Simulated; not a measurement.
# Timings for Zr31MoO64: PBEsol and HSE06

The system is a supercell of composition Zr31MoO64 with a charge of +1 per cell. A run at the HSE06 level (96 atoms, 1×1×1 shifted k mesh) took 66 s, on one NVIDIA GB200 GPU and 8 threads of an Arm Neoverse V2.

Cell: 96 atoms, edges of 10.256, 10.423 and 10.590 Å, angles of 90°, 99.6° and 90°, 11.63 Å³ per atom. Single point with forces, populations and analysis of states, run with an electronic-structure code. Settings: plane waves to 420 eV with PAW; a 1×1×1 shifted k mesh; spin-polarised; symmetry off. HSE06 took 66 s on one NVIDIA GB200 GPU and 8 threads of an Arm Neoverse V2. Result: gap 2.20 eV, largest force 0.356 eV/Å, net moment 1.00 μB.

Starting cell: 96 atoms, edges of 10.256, 10.423 and 10.590 Å, angles of 90°, 99.6° and 90°, 11.63 Å³ per atom. Its atoms' positions may differ from those above. Relaxation of the atoms, computed with an electronic-structure code. Further output: populations. Settings: plane waves to 420 eV with PAW; a 1×1×1 shifted k mesh; spin-polarised; symmetry off. PBEsol took 8.6 s on one NVIDIA GB200 GPU and 8 threads of an Arm Neoverse V2. Result: gap 0.38 eV, net moment 1.00 μB.

The HSE06 run was launched with `dft run in.yaml --threads 8 --pin off --max-ram 118750MiB --runs-dir r --events-out ev --progress --plain --backend cuda --devices 0, --max-vram 170GiB`.

Times are wall-clock times, each measured once on a shared host, where other jobs can slow it. Other jobs may have used the GPU too. The program was a development build of December 2026, and later builds may differ in speed. With spin, its times can include a search for a lower state. Gaps lie between the cell's highest filled and lowest empty level on the k mesh. Results belong to these settings; their convergence is not shown here.
